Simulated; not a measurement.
# Timings for WZn3N4: PBE and r²SCAN

The system is a crystal of composition WZn3N4. A run at the r²SCAN level (16 atoms, 5×5×5 k mesh) needed 2.8 min, on 1 thread of an Arm Neoverse V1.

Cell: 16 atoms, space group Pmn2_1, edges of 6.523, 5.643 and 5.322 Å, angles of 90°, 12.24 Å³ per atom. Single points with forces and stress, run with an electronic-structure code. Settings: no spin polarisation.
- PBE (plane waves to 420 eV with PAW; 4×4×4 mesh): 11 s on 4 threads of an Arm Neoverse V2; gap 2.55 eV, pressure 3.6 GPa, largest force 0.037 eV/Å
- r²SCAN (plane waves to 500 eV with PAW; 5×5×5 mesh; also populations and field gradients): 2.8 min on 1 thread of an Arm Neoverse V1; gap 2.99 eV, pressure −1.3 GPa, largest force 0.200 eV/Å

No ratio is drawn from the two times, since the runs differ in hardware and settings.

The r²SCAN run was launched with `dft run input.yaml --threads 1 --pin off --max-ram 2560MiB --backend cpu --events-out ev --progress --plain --runs-dir out`.

Times are wall-clock times, each measured once on a shared host, where other jobs can slow it. The program was a development build of December 2026, and later builds may differ in speed. Gaps are read on the k mesh, which can miss the band edges. The results hold for the settings shown, and need not be converged.
